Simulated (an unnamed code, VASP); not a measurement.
# NaBrF4 at 2 levels of theory: results, times and hardware

The system is a crystal of composition NaBrF4. A relaxation of cell and atoms at the r²SCAN+rVV10 level (6 atoms, 8×6×4 k mesh) took 6.9 min in the unnamed code, on 2 threads of an AMD EPYC (Zen 3).

Starting cell: 6 atoms, space group P2/m, edges of 4.318, 3.951 and 6.446 Å, angles of 90°, 52° and 90°, 14.45 Å³ per atom. Relaxation of cell and atoms, run with the unnamed code. Further output: fields on a grid. Settings: plane waves to 500 eV with PAW; an 8×6×4 k mesh; no spin polarisation. r²SCAN+rVV10 took 6.9 min on 2 threads of an AMD EPYC (Zen 3). Result: relaxed volume 13.42 Å³/atom, gap 0.32 eV.

The cell is the same as at the start above. Single point with forces and stress, computed with VASP 6.6.1. Settings: plane waves to 600 eV with PAW (Br, F, Na_pv); a 4×6×4 k mesh; no spin polarisation; PBEsol with 1 MPI rank on an Intel Xeon. Result: gap 0.02 eV, pressure −0.1 GPa, largest force 0.061 eV/Å.

The r²SCAN+rVV10 run was launched with `dft run input.yaml --threads 2 --pin off --max-ram 2211MiB --backend cpu --events-out ev --progress --plain --runs-dir out`.

Times are wall-clock times, each measured once on a host shared with other jobs, which makes it rough. The unnamed code was a development build of December 2026, and later builds may differ in speed. Gaps are read on the k mesh, which can miss the band edges. Results belong to these settings; their convergence is not shown here.
